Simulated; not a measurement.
# Timings for C4H2ClNO: r²SCAN, CCSD(T) and more

C4H2ClNO (SMILES N#CC(C=O)=CCl) has 9 atoms, and is taken here as neutral and with spin multiplicity 1. A run at the CCSD(T)/def2-SVP level (112 basis functions) finished in 13 s, on 2 threads of an Intel Xeon at 2.7 GHz. Every run below took under a minute.

Neighbour distances include: C–Cl 1.69 Å, C–O 1.20 Å, C–N 1.16 Å, C–C 1.35 to 1.50 Å. Single points, computed with an electronic-structure code. Each one ran with 2 threads of an Intel Xeon at 2.7 GHz.

| Method | Basis | Energy (hartree) | Correlation energy (hartree) | Wall time | Notes |
| --- | --- | --- | --- | --- | --- |
| MP2 | def2-TZVPP (256 functions) | −742.73529 | −1.21401 | 9.3 s | 11 frozen orbitals |
| CCSD(T) | def2-SVP (112 functions) | −742.08137 | −1.04654 | 13 s | 11 frozen orbitals |

No cost ratio is given, since the runs differ in settings.

Another geometry was used too. Neighbour distances include: C–Cl 1.69 Å, C–O 1.20 Å, C–N 1.15 Å, C–C 1.35 to 1.48 Å. Single point, computed with an electronic-structure code. Settings: def2-SVP (112 functions); no search from other starts. r²SCAN-D4 took 1.7 s on 2 threads of an Intel Xeon at 2.7 GHz. Result: energy −743.20547 hartree.

The CCSD(T)/def2-SVP run was launched with `dft run input.yaml --threads 2 --pin off --max-ram 4350MiB --events-out events.jsonl --progress --plain --runs-dir runs`.

Each time is the wall time of a single run on a host shared with other jobs, which makes it rough. The times of the program are those of a development build of December 2026. Unless noted, its times include a search for a lower state from other starts. The results hold for the settings shown, and need not be converged.
